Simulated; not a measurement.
# NbOCl4 at 3 levels of theory: results, times and hardware

NbOCl4 has 6 atoms, and is taken here with a charge of −1 and with spin multiplicity 3, which need not be its ground state. A run at the PBE0-D4/def2-TZVPD level (264 basis functions) needed 16 s, on 4 threads of an Intel Xeon at 2.6 GHz. Every run below took under a minute.

Neighbour distances: Nb–Cl 2.42 Å, Nb–O 1.69 Å. Single points, run with an electronic-structure code. Settings: def2-TZVPD (264 functions); unrestricted; no search from other starts; core potential. Hardware for each run: 4 threads of an Intel Xeon at 2.6 GHz.

| Method | Energy (hartree) | Wall time | Notes |
| --- | --- | --- | --- |
| PBE-D4 | −1972.64082 | 5.5 s | started from an earlier run |
| r²SCAN-D4 | −1973.31047 | 12 s | started from an earlier run |
| PBE0-D4 | −1972.72261 | 16 s |  |

No ratio to PBE-D4 is drawn for r²SCAN-D4 or PBE0-D4, because of different settings or a start from an earlier run. The highest filled level lies above zero in at least one run, where the extra charge is then held only by the finite basis.

The PBE0-D4 run was launched with `dft run in.yaml --threads 4 --pin off --events-out ev --progress --plain --max-ram 4787MiB`.

Each time is the wall time of a single run on a shared host, where other jobs can slow it. The program was a development build of December 2026, and later builds may differ in speed. The results hold for the settings shown, and need not be converged.
